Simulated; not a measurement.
# Timings for BeSbH3O: r²SCAN and PBE0

BeSbH3O (SMILES [BeH][O][SbH2]) has 6 atoms, and is taken here as neutral and with spin multiplicity 3, which need not be its ground state. A run at the PBE0/def2-TZVPD level (145 basis functions) finished in 5.1 s, on 2 threads of an Arm Neoverse V1. Every run below took under ten seconds.

Neighbour distances: Sb–O 1.94 Å, Be–O 1.40 Å, Sb–H 1.72 Å, Be–H 1.34 Å. Single point, computed with an electronic-structure code. Settings: def2-TZVPD (145 functions); unrestricted; core potential. PBE0 took 5.1 s on 2 threads of an Arm Neoverse V1. Result: energy −331.84858 hartree.

Another geometry was used too. Neighbour distances: Sb–O 1.90 Å, Be–O 1.39 Å, Sb–H 1.71 Å, Be–H 1.26 Å. Single point, computed with an electronic-structure code. Settings: def2-SVP (64 functions); unrestricted; no search from other starts; core potential. r²SCAN-D4 took 2.1 s on 2 threads of an Arm Neoverse V1. Result: energy −331.85528 hartree.

The PBE0/def2-TZVPD run was launched with `dft run input.yaml --threads 2 --pin off --max-ram 4350MiB --events-out events.jsonl --progress --plain --runs-dir runs`.

Times are wall-clock times, each measured once on a shared host, where other jobs can slow it. The program was a development build of December 2026, and later builds may differ in speed. Unless noted, its times include a search for a lower state from other starts. Results belong to these settings; their convergence is not shown here.
